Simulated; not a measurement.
# AlSiPH6 at 2 levels of theory: results, times and hardware

AlSiPH6 (SMILES [AlH2][PH][SiH3]) has 9 atoms, and is taken here as neutral and with spin multiplicity 3, which need not be its ground state. A run at the PBE0/def2-TZVPD level (183 basis functions) took 20 s, on 1 thread of an AMD EPYC 7R43 (Zen 3). Every run below took under a minute.

Neighbour distances include: Si–P 2.26 Å, Al–P 2.32 Å, P–H 1.43 Å, Si–H 1.49 to 1.50 Å. Single point, computed with an electronic-structure code. Settings: def2-TZVPD (183 functions); unrestricted. PBE0 took 20 s on 1 thread of an AMD EPYC 7R43 (Zen 3). Result: energy −876.39200 hartree.

Another geometry was used too. Neighbour distances include: Si–P 2.25 Å, Al–P 2.31 Å, P–H 1.40 Å, Si–H 1.46 to 1.47 Å. Single point, computed with an electronic-structure code. Settings: def2-SVP (84 functions); unrestricted; no search from other starts. r²SCAN-D4 took 4.8 s on 1 thread of an AMD EPYC 7R43 (Zen 3). Result: energy −876.36797 hartree.

The PBE0/def2-TZVPD run was launched with `dft run input.yaml --threads 1 --pin off --max-ram 2610MiB --events-out events.jsonl --progress --plain --runs-dir runs`.

Times are wall-clock times, each measured once on a host shared with other jobs, which makes it rough. The times of the program are those of a development build of December 2026. Unless noted, its times include a search for a lower state from other starts. Results belong to these settings; their convergence is not shown here.
